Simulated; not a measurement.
# What HF and r²SCAN cost for GaSiNH2O

GaSiNH2O (SMILES O=[SiH][NH][Ga]) has 6 atoms, and is taken here as neutral and with spin multiplicity 1. A run at the r²SCAN-D4/def2-SVP level (88 basis functions) needed 1.4 s, on 2 threads of an Arm Neoverse V2. Every run below took under ten seconds.

Neighbour distances include: Ga–N 1.96 Å, Si–O 1.51 Å, Si–N 1.71 Å, Si–H 1.46 Å. Single points, computed with an electronic-structure code. Each one ran with 2 threads of an Arm Neoverse V2.
- r²SCAN-D4 (def2-SVP, 88 functions; no search from other starts): 1.4 s; energy −2345.03232 hartree, HOMO–LUMO gap 3.63 eV
- HF (STO-3G, 39 functions): 0.70 s; energy −2315.13698 hartree

No cost ratio is given, since the runs differ in settings.

The r²SCAN-D4/def2-SVP run was launched with `dft run input.yaml --threads 2 --pin off --max-ram 4350MiB --events-out events.jsonl --progress --plain --runs-dir runs`.

Times are wall-clock times, each measured once on a shared host, where other jobs can slow it. The program was a development build of December 2026, and later builds may differ in speed. Unless noted, its times include a search for a lower state from other starts. Results belong to these settings; their convergence is not shown here.
